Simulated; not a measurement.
# How long does r²SCAN take for GaN3H5F?

GaN3H5F has 10 atoms, and is taken here as neutral and with spin multiplicity 1. A run at the r²SCAN-D4/def2-SVP level (113 basis functions) needed 1.1 s, on 2 threads of an Intel Xeon 6975P-C (Granite Rapids).

Neighbour distances: Ga–F 1.84 Å, N–N 1.24 Å, N–H 1.01 to 1.04 Å. No bond of normal length joins GaF, NH3 and N2H2, which come within 2.41 Å. Single points, computed with an electronic-structure code. Each run used 2 threads of an Intel Xeon 6975P-C (Granite Rapids).

| Method | Basis | Energy (hartree) | HOMO–LUMO gap (eV) | Wall time | Notes |
| --- | --- | --- | --- | --- | --- |
| r²SCAN-D4 | def2-SVP (113 functions) | −2191.35150 | 2.35 | 1.1 s | no search from other starts |
| HF | STO-3G (43 functions) | −2162.87109 | – | 0.46 s |  |

No ratio is drawn from the two times, since the runs differ in settings.

The r²SCAN-D4/def2-SVP run was launched with `dft run input.yaml --threads 2 --pin off --max-ram 4350MiB --events-out events.jsonl --progress --plain --runs-dir runs`.

Times are wall-clock times, each measured once on a shared host, where other jobs can slow it. The times of the program are those of a development build of December 2026. Unless noted, its times include a search for a lower state from other starts. The results hold for the settings shown, and need not be converged.
